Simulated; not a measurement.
# How long does HSE06 take for Ag16In16S31?

The system is a supercell of composition Ag16In16S31. A run at the HSE06 level (63 atoms, 1×1×1 shifted k mesh) took 29 s, on one NVIDIA GB200 GPU and 8 threads of an Arm Neoverse V2. Every run below took under a minute.

Cell: 63 atoms, edges of 11.606, 11.606 and 11.327 Å, angles of 90°, 24.22 Å³ per atom. Single point with forces, populations and analysis of states, run with an electronic-structure code. Settings: plane waves to 420 eV with PAW; a 1×1×1 shifted k mesh; no spin polarisation; symmetry off. HSE06 took 29 s on one NVIDIA GB200 GPU and 8 threads of an Arm Neoverse V2. Result: gap 2.20 eV, largest force 0.467 eV/Å.

Starting cell: 63 atoms, edges of 11.606, 11.606 and 11.327 Å, angles of 90°, 24.22 Å³ per atom. Its atoms' positions may differ from those above. Relaxation of the atoms, computed with an electronic-structure code. Further output: populations. Settings: plane waves to 420 eV with PAW; a 1×1×1 shifted k mesh; no spin polarisation; symmetry off. PBEsol took 8.5 s on one NVIDIA GB200 GPU and 8 threads of an Arm Neoverse V2. Result: gap 1.16 eV.

The HSE06 run was launched with `dft run in.yaml --threads 8 --pin off --max-ram 118750MiB --runs-dir r --events-out ev --progress --plain --backend cuda --devices 0, --max-vram 170GiB`.

Times are wall-clock times, each measured once on a shared host, where other jobs can slow it. Other jobs may have used the GPU too. The program was a development build of December 2026, and later builds may differ in speed. Gaps lie between the cell's highest filled and lowest empty level on the k mesh. Results belong to these settings; their convergence is not shown here.
